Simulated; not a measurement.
How long does CCSD(T) take for C3H11BSi?

C3H11BSi (SMILES BC([SiH3])CC) has 16 atoms, and is taken here as neutral and with spin multiplicity 1. A run at the CCSD(T)/def2-TZVPP level (320 basis functions) finished in 20 min, on 4 threads of an Arm Neoverse V1.

Neighbour distances include: Si–C 1.92 Å, C–C 1.52 to 1.53 Å, B–C 1.53 Å, Si–H 1.48 to 1.49 Å. Single points, run with an electronic-structure code. Each one ran with 4 threads of an Arm Neoverse V1.

Method      Basis                       Energy (hartree)  Correlation energy (hartree)  HOMO–LUMO gap (eV)  Dipole (D)  Wall time  Notes
LDA         def2-TZVPP (320 functions)  −432.69193        –                             4.81                –           1.9 s
BLYP-D4     def2-TZVPP (320 functions)  −435.24006        –                             5.00                –           3.4 s
B97M-V      def2-TZVPP (320 functions)  −435.26100        –                             5.58                –           14 s
r²SCAN-D4   def2-TZVPP (320 functions)  −435.19701        –                             5.54                1.18        7.5 s      also forces
HSE06-D4    def2-TZVPP (320 functions)  −434.99787        –                             6.35                –           5.5 s
PBE0-D4     def2-TZVPP (320 functions)  −435.01557        –                             7.13                –           4.7 s
r²SCAN0-D4  def2-TZVPP (320 functions)  −435.18720        –                             7.49                –           8.0 s
PBE-QIDH    def2-TZVPP (320 functions)  −434.90328        –                             –                   –           9.0 s      9 frozen orbitals
MP2         def2-QZVPP (628 functions)  −434.49741        −0.81430                      –                   –           45 s       9 frozen orbitals
RPA@PBE     def2-TZVPP (320 functions)  −434.98163        −1.37008                      –                   –           8.5 s      9 frozen orbitals
CCSD(T)     def2-TZVPP (320 functions)  −434.53353        −0.86649                      –                   –           20 min     9 frozen orbitals

On like hardware and at like settings, PBE-QIDH/def2-TZVPP took about 4.6 times as long as LDA/def2-TZVPP, RPA@PBE/def2-TZVPP about 4.4 times and CCSD(T)/def2-TZVPP about 620 times. No ratio to LDA/def2-TZVPP is drawn for r²SCAN-D4/def2-TZVPP or MP2/def2-QZVPP, since the runs differ in settings.

The CCSD(T)/def2-TZVPP run was launched with:
    dft run in.yaml --threads 4 --pin off --events-out ev --progress --plain --max-ram 10444MiB

Times are wall-clock times, each measured once on a shared host, where other jobs can slow it. The program was a development build of December 2026, and later builds may differ in speed. Unless noted, its times include a search for a lower state from other starts. Results belong to these settings; their convergence is not shown here.
